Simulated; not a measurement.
How long does CCSD(T) take for C5H12AlN?

C5H12AlN (SMILES CC1CC[N]([AlH2])C1) has 19 atoms, and is taken here as neutral and with spin multiplicity 1. A run at the CCSD(T)/def2-SVP level (162 basis functions) took 45 s, on 4 threads of an Arm Neoverse V2. Every run below took under a minute.

Neighbour distances include: Al–N 1.80 Å, C–N 1.46 Å, C–C 1.53 to 1.56 Å, Al–H 1.60 Å. Single points, computed with an electronic-structure code. Each one ran with 4 threads of an Arm Neoverse V2.

Method   Basis                       Energy (hartree)  Correlation energy (hartree)  HOMO–LUMO gap (eV)  Dipole (D)  Wall time  Notes
PBE0     def2-SVPD (240 functions)   −494.28697        –                             5.67                1.11        7.8 s      also forces
MP2      def2-TZVPP (396 functions)  −493.95501        −1.15435                      –                   –           12 s       11 frozen orbitals
CCSD(T)  def2-SVP (162 functions)    −493.50263        −1.05734                      –                   –           45 s       11 frozen orbitals

No ratio to PBE0/def2-SVPD is drawn for MP2/def2-TZVPP or CCSD(T)/def2-SVP, since the runs differ in settings.

Another geometry was used too. Neighbour distances include: Al–N 1.79 Å, C–N 1.46 Å, C–C 1.52 to 1.54 Å, Al–H 1.54 Å. Single point, computed with an electronic-structure code. Settings: def2-SVP (162 functions); no search from other starts. r²SCAN-D4 took 2.4 s on 4 threads of an Arm Neoverse V2. Result: energy −494.48335 hartree.

The CCSD(T)/def2-SVP run was launched with:
    dft run input.yaml --threads 4 --pin off --max-ram 7830MiB --events-out events.jsonl --progress --plain --runs-dir runs

Each time is the wall time of a single run on a shared host, where other jobs can slow it. The program was a development build of December 2026, and later builds may differ in speed. Unless noted, its times include a search for a lower state from other starts. Results belong to these settings; their convergence is not shown here.
